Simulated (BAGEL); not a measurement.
CBClFNO: results and run times by method

CBClFNO (SMILES O=C=NB(F)Cl) has 6 atoms, and is taken here as neutral and with spin multiplicity 1. A run at the B3LYP/cc-pVDZ level (88 basis functions) took 8.7 s in BAGEL, on 1 thread of an Intel Xeon 6975P-C (Granite Rapids).

Neighbour distances include: B–Cl 1.75 Å, C–O 1.16 Å, B–F 1.31 Å, C–N 1.20 Å. Single points, computed with BAGEL 1.2.2. Settings: cc-pVDZ (88 functions); density fitting with qzvpp-jkfit. Hardware for each run: 1 thread of an Intel Xeon 6975P-C (Granite Rapids).

Method  Energy (hartree)  HOMO–LUMO gap (eV)  Dipole (D)  Wall time
HF      −750.98632        15.51               0.21        1.9 s
B3LYP   −753.15891        7.55                0.25        8.7 s
PBE0    −752.68468        8.06                0.26        8.7 s

No ratio to HF is drawn for B3LYP or PBE0, because of a very short run.

The B3LYP run was launched with:
    BAGEL_NUM_THREADS=1 BAGEL dft.json > dft.out

Times are wall-clock times, each measured once on a shared host, where other jobs can slow it. The results hold for the settings shown, and need not be converged.
